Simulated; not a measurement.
# C3H5ClSn at 8 levels of theory: results, times and hardware

C3H5ClSn (SMILES C#C[CH](Cl)[SnH3]) has 10 atoms, and is taken here as neutral and with spin multiplicity 1. A run at the CCSD(T)/def2-TZVPP level (255 basis functions) needed 3.1 min, on 4 threads of an Arm Neoverse V2. Every run below took under five minutes.

Neighbour distances include: Sn–C 2.18 Å, C–Cl 1.80 Å, C–C 1.20 to 1.43 Å, Sn–H 1.70 to 1.71 Å. Single points, run with an electronic-structure code. Settings: core potential. Hardware for each run: 4 threads of an Arm Neoverse V2.

| Method | Basis | Energy (hartree) | Correlation energy (hartree) | HOMO–LUMO gap (eV) | Dipole (D) | Wall time | Notes |
| --- | --- | --- | --- | --- | --- | --- | --- |
| PBE-D4 | def2-TZVPP (255 functions) | −791.43622 | – | 4.69 | 1.58 | 2.4 s | also forces |
| r²SCAN-D4 | def2-TZVPP (255 functions) | −791.75721 | – | 5.12 | 1.71 | 4.7 s | also forces |
| B3LYP-D4 | def2-TZVPP (255 functions) | −791.88765 | – | 6.38 | 1.68 | 4.6 s | also forces |
| PBE0-D4 | def2-TZVPP (255 functions) | −791.49290 | – | 6.82 | – | 2.9 s |  |
| ωB97X-V | def2-TZVPP (255 functions) | −791.65794 | – | 10.98 | – | 7.5 s |  |
| B2PLYP | def2-TZVPP (255 functions) | −791.33299 | – | – | – | 5.5 s | 12 frozen orbitals |
| MP2 | def2-QZVPP (473 functions) | −790.59446 | −1.25798 | – | – | 18 s | 12 frozen orbitals |
| CCSD(T) | def2-TZVPP (255 functions) | −790.39187 | −1.07470 | – | – | 3.1 min | 12 frozen orbitals |

On like hardware and at like settings, r²SCAN-D4/def2-TZVPP took about 2.0 times as long as PBE-D4/def2-TZVPP, and B3LYP-D4/def2-TZVPP about 1.9 times. No ratio to PBE-D4/def2-TZVPP is drawn for the other higher levels, since the runs differ in settings.

The CCSD(T)/def2-TZVPP run was launched with `dft run in.yaml --threads 4 --pin off --events-out ev --progress --plain --max-ram 10444MiB`.

Each time is the wall time of a single run on a shared host, where other jobs can slow it. The program was a development build of December 2026, and later builds may differ in speed. Unless noted, its times include a search for a lower state from other starts. The results hold for the settings shown, and need not be converged.
